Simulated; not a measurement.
# How long does RPA@PBE take for NiSi3?

NiSi3 has 4 atoms, and is taken here as neutral and with spin multiplicity 1. A run at the RPA@PBE/def2-TZVP level (156 basis functions) needed 2.1 s, on 4 threads of an Intel Xeon Platinum 8488C (Sapphire Rapids), building on an earlier run. Every run below took under ten seconds.

Neighbour distances: Ni–Si 2.14 to 2.38 Å, Si–Si 2.22 Å. Single points, run with an electronic-structure code. Settings: no search from other starts. Hardware for each run: 4 threads of an Intel Xeon Platinum 8488C (Sapphire Rapids).

| Method | Basis | Energy (hartree) | Correlation energy (hartree) | HOMO–LUMO gap (eV) | Dipole (D) | Wall time | Notes |
| --- | --- | --- | --- | --- | --- | --- | --- |
| BLYP-D4 | def2-TZVP (156 functions) | −2376.92751 | – | 0.99 | – | 1.0 s | started from an earlier run |
| PBE-D4 | def2-TZVP (156 functions) | −2376.15908 | – | 1.05 | – | 1.0 s | started from an earlier run |
| B97M-V | def2-TZVP (156 functions) | −2376.24362 | – | 1.22 | – | 2.9 s | started from an earlier run |
| r²SCAN-D4 | def2-TZVP (156 functions) | −2376.70532 | – | 1.30 | – | 1.9 s | started from an earlier run |
| HF | aug-cc-pVDZ (140 functions) | −2373.40195 | – | – | 2.55 | 3.2 s | also forces |
| B3LYP-D4 | 6-31G (66 functions) | −2376.44891 | – | 2.46 | – | 0.85 s |  |
| PBE0-D4 | def2-TZVP (156 functions) | −2376.16779 | – | 2.84 | 1.42 | 2.4 s | started from an earlier run; also forces |
| ωB97M-V | def2-TZVP (156 functions) | −2376.61242 | – | 6.33 | – | 4.1 s | started from an earlier run |
| B2PLYP | def2-TZVP (156 functions) | −2376.25519 | – | – | – | 3.1 s | 20 frozen orbitals; started from an earlier run |
| MP2 | def2-TZVP (156 functions) | −2374.58217 | −1.20043 | – | – | 9.0 s | 20 frozen orbitals; started from an earlier run |
| RPA@PBE | def2-TZVP (156 functions) | −2374.81676 | −1.53208 | – | – | 2.1 s | 20 frozen orbitals; started from an earlier run |

No ratio to PBE-D4/def2-TZVP is drawn for the higher levels, because of different settings or a start from an earlier run.

The RPA@PBE/def2-TZVP run was launched with `dft run in.yaml --threads 4 --pin off --events-out ev --progress --plain --max-ram 3916MiB`.

Each time is the wall time of a single run on a shared host, where other jobs can slow it. The program was a development build of December 2026, and later builds may differ in speed. Results belong to these settings; their convergence is not shown here.
